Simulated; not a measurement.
# Ag2S at 11 levels of theory: results, times and hardware

Ag2S has 3 atoms, and is taken here as neutral and with spin multiplicity 1. A run at the CCSD(T)/def2-TZVPP level (154 basis functions) needed 16 s, on 4 threads of an Arm Neoverse V2, building on an earlier run. Every run below took under a minute.

Neighbour distances: Ag–Ag 2.98 Å, Ag–S 2.30 Å. Single points, computed with an electronic-structure code. Settings: no search from other starts. Hardware for each run: 4 threads of an Arm Neoverse V2.

| Method | Basis | Energy (hartree) | Correlation energy (hartree) | HOMO–LUMO gap (eV) | Wall time | Notes |
| --- | --- | --- | --- | --- | --- | --- |
| PBE-D4 | def2-TZVP (117 functions) | −692.09109 | – | 1.41 | 0.70 s | core potential; started from an earlier run |
| revPBE-D4 | def2-TZVP (117 functions) | −692.28279 | – | 1.43 | 0.75 s | core potential; started from an earlier run |
| r²SCAN-D4 | def2-TZVP (117 functions) | −692.29906 | – | 1.73 | 2.0 s | core potential; started from an earlier run |
| HF | STO-3G (63 functions) | −10686.28606 | – | 9.23 | 0.45 s |  |
| B3LYP-D4 | def2-TZVP (117 functions) | −692.35347 | – | 2.72 | 1.0 s | core potential; started from an earlier run |
| CAM-B3LYP-D4 | def2-TZVP (117 functions) | −692.16343 | – | 5.16 | 1.1 s | core potential; started from an earlier run |
| HSE06-D4 | def2-TZVP (117 functions) | −692.06874 | – | 2.41 | 1.1 s | core potential; started from an earlier run |
| B2PLYP | STO-3G (63 functions) | −10689.72906 | – | – | 2.8 s | 33 frozen orbitals; also forces |
| MP2 | def2-TZVP (117 functions) | −690.94458 | −1.14445 | – | 0.65 s | 5 frozen orbitals; core potential; started from an earlier run |
| RPA@PBE | def2-TZVP (117 functions) | −691.27611 | −1.53875 | – | 1.6 s | 5 frozen orbitals; core potential; started from an earlier run |
| CCSD(T) | def2-TZVPP (154 functions) | −691.32643 | −1.52419 | – | 16 s | 5 frozen orbitals; core potential; started from an earlier run |

No ratio to PBE-D4/def2-TZVP is drawn for the higher levels, because of different settings or a start from an earlier run.

The CCSD(T)/def2-TZVPP run was launched with `dft run in.yaml --threads 4 --pin off --events-out ev --progress --plain --max-ram 3916MiB`.

Times are wall-clock times, each measured once on a shared host, where other jobs can slow it. The times of the program are those of a development build of December 2026. The results hold for the settings shown, and need not be converged.
